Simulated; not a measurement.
Ge9Si7 at 2 levels of theory: results, times and hardware

The system is a periodic cell of composition Ge9Si7. A run at the HSE06 level (64 atoms, 1×1×1 k mesh) took 37 s, on one NVIDIA GB300 GPU and 8 threads of an Arm Neoverse V2. Every run below took under a minute.

Cell: 64 atoms, space group P1, edges of 11.127 Å, angles of 90°, 21.52 Å³ per atom. Single point with forces, populations and analysis of states, computed with an electronic-structure code. Settings: plane waves to 420 eV with PAW; a 1×1×1 k mesh; no spin polarisation. HSE06 took 37 s on one NVIDIA GB300 GPU and 8 threads of an Arm Neoverse V2. Result: gap 1.17 eV, largest force 0.029 eV/Å.

Starting cell: 64 atoms, space group P1, edges of 11.138 Å, angles of 90°, 21.59 Å³ per atom. Relaxation of the atoms and part of the cell, computed with an electronic-structure code. Further output: populations. Settings: plane waves to 420 eV with PAW; a 1×1×1 shifted k mesh; no spin polarisation. PBEsol took 7.6 s on one NVIDIA GB300 GPU and 8 threads of an Arm Neoverse V2. Result: relaxed volume 21.52 Å³/atom, gap 1.59 eV.

The HSE06 run was launched with:
    dft run in.yaml --threads 8 --pin off --max-ram 118750MiB --runs-dir r --events-out ev --progress --plain --backend cuda --devices 0,

Times are wall-clock times, each measured once on a shared host, where other jobs can slow it. Other jobs may have used the GPU too. The program was a development build of December 2026, and later builds may differ in speed. Gaps are read on the k mesh, which can miss the band edges. Results belong to these settings; their convergence is not shown here.
